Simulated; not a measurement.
# How long does CCSDT(Q) take for ZrGe?

ZrGe has 2 atoms, and is taken here with a charge of +1 and with spin multiplicity 4, which need not be its ground state. A run at the CCSDT(Q)/def2-SVP level (63 basis functions) finished in 2.6 min, on 1 thread of an Arm Neoverse V1. Every run below took under five minutes.

Neighbour distances: Zr–Ge 2.46 Å. Single points, computed with an electronic-structure code. Settings: core potential.

| Method | Basis | Energy (hartree) | Correlation energy (hartree) | Wall time | Hardware | Notes |
| --- | --- | --- | --- | --- | --- | --- |
| PBE | def2-SVP (63 functions) | −2123.09399 | – | 49 s | 1 thread, Arm Neoverse V1 | unrestricted |
| r²SCAN | def2-SVP (63 functions) | −2123.40961 | – | 1.7 min | 1 thread, Arm Neoverse V1 | unrestricted |
| HF | def2-SVP (63 functions) | −2121.30927 | – | 18 s | 1 thread, Arm Neoverse V1 | unrestricted |
| B3LYP | def2-SVP (63 functions) | −2123.45151 | – | 35 s | 1 thread, Arm Neoverse V1 | unrestricted |
| PBE0 | def2-SVP (63 functions) | −2123.11897 | – | 16 s | 1 thread, Arm Neoverse V1 | unrestricted |
| ωB97M-V | def2-SVP (63 functions) | −2123.18933 | – | 62 s | 1 thread, Arm Neoverse V1 | unrestricted |
| B2PLYP | def2-SVP (63 functions) | −2122.81017 | – | 60 s | 1 thread, Arm Neoverse V1 | 18 frozen orbitals; unrestricted |
| MP2 | def2-SVP (63 functions) | −2121.38644 | −0.07717 | 27 s | 1 thread, Arm Neoverse V1 | 18 frozen orbitals; unrestricted |
| RPA@PBE | def2-SVP (63 functions) | −2121.50035 | −0.23990 | 44 s | 1 thread, Arm Neoverse V1 | 18 frozen orbitals; unrestricted |
| CCSD(T) | def2-SVP (63 functions) | −2121.43294 | −0.14696 | 84 s | 1 thread, Arm Neoverse V1 | 18 frozen orbitals; restricted open-shell |
| CCSD(T) | def2-TZVPP (104 functions) | −2121.73331 | −0.16854 | 41 s | 1 × NVIDIA H100 + 2 threads, AMD EPYC 7R13 (Zen 3) | 18 frozen orbitals; restricted open-shell |
| CCSDT(Q) | def2-SVP (63 functions) | −2121.43710 | −0.15111 | 2.6 min | 1 thread, Arm Neoverse V1 | 18 frozen orbitals; restricted open-shell |

No ratio to PBE/def2-SVP is drawn for the higher levels, because of different hardware or settings or searches for a lower state. ⟨S²⟩ of the unrestricted determinant reaches 4.51, against 3.75 for a pure spin state. CCSDT(Q)/def2-SVP lies 4.16 millihartree below CCSD(T)/def2-SVP. The T1 diagnostic reaches 0.092, so coupled cluster is less dependable here than usual.

The CCSDT(Q)/def2-SVP run was launched with `dft run in.yaml --threads 1 --pin off --events-out ev --progress --plain --max-ram 2393MiB`.

Each time is the wall time of a single run on a host shared with other jobs, which makes it rough. Other jobs may have used the GPU too. The times of the program are those of a development build of December 2026. Unless noted, its times include a search for a lower state from other starts. The results hold for the settings shown, and need not be converged.
